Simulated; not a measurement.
The cost of calculations on CH7AlN

CH7AlN has 10 atoms, and is taken here with a charge of +1 and with spin multiplicity 1. A run at the CCSD(T)/def2-TZVPP level (202 basis functions) took 27 s, on 2 threads of an Intel Xeon Platinum 8488C (Sapphire Rapids). Every run below took under a minute.

Neighbour distances include: Al–C 2.33 Å, C–N 1.38 Å, Al–H 1.55 to 1.87 Å, N–H 1.01 Å. Single points, computed with an electronic-structure code. Settings: def2-TZVPP (202 functions). Each one ran with 2 threads of an Intel Xeon Platinum 8488C (Sapphire Rapids).

Method     Energy (hartree)  Correlation energy (hartree)  HOMO–LUMO gap (eV)  Wall time  Notes
PBE-D4     −338.97057        –                             –                   1.3 s
r²SCAN-D4  −339.14788        –                             –                   2.3 s
B3LYP-D4   −339.27314        –                             –                   1.8 s
PBE0-D4    −339.00513        –                             5.63                1.8 s
ωB97M-V    −339.15598        –                             –                   5.5 s
CCSD(T)    −338.59656        −0.53085                      –                   27 s       7 frozen orbitals

At the same numerical settings on the same kind of machine, r²SCAN-D4 took about 1.8 times as long as PBE-D4, ωB97M-V about 4.2 times and CCSD(T) about 20 times.

The CCSD(T) run was launched with:
    dft run in.yaml --threads 2 --pin off --events-out ev --progress --plain --max-ram 4352MiB

Each time is the wall time of a single run on a host shared with other jobs, which makes it rough. The times of the program are those of a development build of December 2026. Unless noted, its times include a search for a lower state from other starts. Results belong to these settings; their convergence is not shown here.
